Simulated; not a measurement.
# Timings for CaHf7O15: PBE, HSE06 and more

The system is a supercell of composition CaHf7O15 with a charge of +1 per cell. A run at the HSE06 level (23 atoms, 1×1×1 shifted k mesh) took 41 s, on 8 threads of an Intel Xeon 6975P-C (Granite Rapids), building on an earlier run.

Cell: 23 atoms, edges of 7.471, 6.784 and 7.336 Å, angles of 63.8°, 65.7° and 61.7°, 12.35 Å³ per atom. Single points with forces, computed with an electronic-structure code. Settings: a 1×1×1 shifted k mesh; spin-polarised; total moment held. Each run used 8 threads of an Intel Xeon 6975P-C (Granite Rapids).

| Method | Basis | Gap (eV) | Largest force (eV/Å) | Net moment (μB) | Wall time | Notes |
| --- | --- | --- | --- | --- | --- | --- |
| PBE | PAW (an earlier set), 550 eV | 0.30 | 0.015 | 1.00 | 4.2 s |  |
| r²SCAN | PAW (an earlier set), 500 eV | 0.37 | 0.216 | 1.00 | 6.6 s |  |
| HSE06 | PAW (an earlier set), 420 eV | 1.03 | 0.714 | 1.00 | 41 s | started from an earlier run; also populations, field gradients and analysis of states |

No ratio to PBE is drawn for r²SCAN or HSE06, since the runs differ in settings. At one k point in this cell, the results of HSE06 may be off.

The HSE06 run was launched with `dft run input.yaml --threads 8 --pin off --max-ram 18841MiB --backend cpu --events-out ev --progress --plain --runs-dir out`.

Times are wall-clock times, each measured once on a shared host, where other jobs can slow it. The times of the program are those of a development build of December 2026. With spin, its times can include a search for a lower state. Gaps lie between the cell's highest filled and lowest empty level on the k mesh. The 1×1×1 mesh is coarse, and a denser one would cost more. Results belong to these settings; their convergence is not shown here.
